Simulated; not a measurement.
# CH6AlFGe at 11 levels of theory: results, times and hardware

CH6AlFGe (SMILES [F][AlH][CH2][GeH3]) has 10 atoms, and is taken here as neutral and with spin multiplicity 1. A run at the CCSD(T)/def2-TZVPP level (236 basis functions) finished in 2.6 min, on 4 threads of an Arm Neoverse V1.

Neighbour distances include: Ge–C 1.96 Å, Al–F 1.65 Å, Al–C 1.93 Å, Ge–H 1.54 Å. Single points, computed with an electronic-structure code. Each run used 4 threads of an Arm Neoverse V1.

| Method | Basis | Energy (hartree) | Correlation energy (hartree) | HOMO–LUMO gap (eV) | Dipole (D) | Wall time | Notes |
| --- | --- | --- | --- | --- | --- | --- | --- |
| BLYP-D4 | def2-TZVPP (236 functions) | −2461.16389 | – | 5.14 | – | 2.3 s |  |
| revPBE-D4 | def2-TZVPP (236 functions) | −2460.88291 | – | 5.25 | – | 2.2 s |  |
| B97M-V | def2-TZVPP (236 functions) | −2460.65592 | – | 5.65 | – | 10 s |  |
| r²SCAN-D4 | def2-TZVPP (236 functions) | −2461.02885 | – | 5.78 | 1.80 | 6.0 s | also forces |
| BHLYP-D4 | def2-TZVPP (236 functions) | −2461.06009 | – | 9.06 | – | 3.6 s |  |
| HSE06-D4 | def2-TZVPP (236 functions) | −2460.59615 | – | 6.42 | – | 3.6 s |  |
| PBE0-D4 | def2-TZVPP (236 functions) | −2460.60924 | – | 7.18 | – | 3.3 s |  |
| B2PLYP | def2-TZVPP (236 functions) | −2460.55290 | – | – | – | 5.5 s | 16 frozen orbitals |
| MP2 | def2-QZVPP (453 functions) | −2459.36384 | −1.07843 | – | – | 24 s | 16 frozen orbitals |
| RPA@PBE | def2-TZVPP (236 functions) | −2459.42620 | −1.26179 | – | – | 5.5 s | 16 frozen orbitals |
| CCSD(T) | def2-TZVPP (236 functions) | −2459.06050 | −0.83156 | – | – | 2.6 min | 16 frozen orbitals |

On like hardware and at like settings, B2PLYP/def2-TZVPP took about 2.4 times as long as BLYP-D4/def2-TZVPP, RPA@PBE/def2-TZVPP about 2.4 times and CCSD(T)/def2-TZVPP about 70 times. No ratio to BLYP-D4/def2-TZVPP is drawn for r²SCAN-D4/def2-TZVPP or MP2/def2-QZVPP, since the runs differ in settings.

The CCSD(T)/def2-TZVPP run was launched with `dft run in.yaml --threads 4 --pin off --events-out ev --progress --plain --max-ram 10444MiB`.

Times are wall-clock times, each measured once on a host shared with other jobs, which makes it rough. The program was a development build of December 2026, and later builds may differ in speed. Unless noted, its times include a search for a lower state from other starts. The results hold for the settings shown, and need not be converged.
